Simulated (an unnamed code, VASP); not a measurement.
# Timings for SnSi23O47: PBE, HSE06 and more

The system is a supercell of composition SnSi23O47 with a charge of +2 per cell. A run at the HSE06 level (71 atoms, 1×1×1 k mesh) finished in 11 min in VASP, on one NVIDIA H100 GPU and 4 MPI ranks on an AMD EPYC 7R13 (Zen 3).

Cell: 71 atoms, edges of 10.042, 10.042 and 11.019 Å, angles of 90°, 90° and 120°, 13.55 Å³ per atom. Single points with forces and stress, computed with VASP 6.6.1. Settings: a 1×1×1 k mesh; no spin polarisation.

| Method | Basis | Largest force (eV/Å) | Wall time | Hardware | Notes |
| --- | --- | --- | --- | --- | --- |
| PBE | PAW (O, Si, Sn_d), 520 eV | 0.058 | 6.9 min | 1 MPI rank, Intel Xeon (Emerald Rapids) | also fields on a grid |
| r²SCAN | PAW (O, Si, Sn_d), 580 eV | 0.474 | 22 min | 1 MPI rank, Intel Xeon |  |
| HSE06 | PAW (O, Si, Sn_d), 520 eV | 0.672 | 11 min | 1 × NVIDIA H100 + 4 MPI ranks, AMD EPYC 7R13 (Zen 3) | PRECFOCK = Fast |

No ratio to PBE is drawn for r²SCAN or HSE06, since the runs differ in hardware and settings. The times of r²SCAN and HSE06 include a first step with PBE, which took 7.2 min and 2.3 min. A busy host probably lengthened the run of HSE06.

The cell is the same as above. Single points with forces, computed with the unnamed code. Settings: no spin polarisation. Hardware for each run: 8 threads of an Intel Xeon Platinum 8375C (Ice Lake).

| Method | Basis | k mesh | Gap (eV) | Largest force (eV/Å) |
| --- | --- | --- | --- | --- |
| PBE | PAW (an earlier set), 420 eV | 1×1×1 shifted | 3.32 | 0.043 |
| r²SCAN | PAW (an earlier set), 500 eV | 1×1×1 | 3.79 | 0.487 |
| HSE06 | PAW (an earlier set), 420 eV | 1×1×1 | 5.02 | 0.692 |

No ratio to PBE is drawn for r²SCAN or HSE06, since the runs differ in settings.

Each step of the HSE06 (VASP) run was launched with `mpirun -np 4 vasp_gam > vasp.out`.

Each time is the wall time of a single run on a host shared with other jobs, which makes it rough. Other jobs may have used the GPU too. Gaps lie between the cell's highest filled and lowest empty level on the k mesh. The 1×1×1 mesh is coarse, and a denser one would cost more. Results belong to these settings; their convergence is not shown here.
